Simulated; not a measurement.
# How long does r²SCAN take for NaMgLaTeO6?

The system is a crystal of composition NaMgLaTeO6. A relaxation of cell and atoms at the r²SCAN level (10 atoms, 6×6×6 k mesh) needed 82 s, on 8 threads of an Arm Neoverse V1.

Starting cell: 10 atoms, space group Cm, edges of 5.613, 5.613 and 5.638 Å, angles of 120.1°, 120.1° and 60°, 12.55 Å³ per atom. Relaxations of cell and atoms, computed with an electronic-structure code. Settings: a 6×6×6 k mesh; no spin polarisation. Each one ran with 8 threads of an Arm Neoverse V1.

| Method | Basis | Relaxed volume (Å³/atom) | Gap (eV) | Wall time |
| --- | --- | --- | --- | --- |
| PBE | PAW, 420 eV | 12.44 | 2.63 | 61 s |
| PBEsol | PAW, 420 eV | 12.01 | 2.87 | 72 s |
| r²SCAN | PAW, 500 eV | 12.01 | 3.71 | 82 s |

No ratio to PBE is drawn for r²SCAN, since the runs differ in settings.

The r²SCAN run was launched with `dft run input.yaml --threads 8 --pin off --max-ram 14336MiB --backend cpu --events-out ev --progress --plain --runs-dir out`.

Each time is the wall time of a single run on a shared host, where other jobs can slow it. The times of the program are those of a development build of December 2026. Gaps are read on the k mesh, which can miss the band edges. The results hold for the settings shown, and need not be converged.
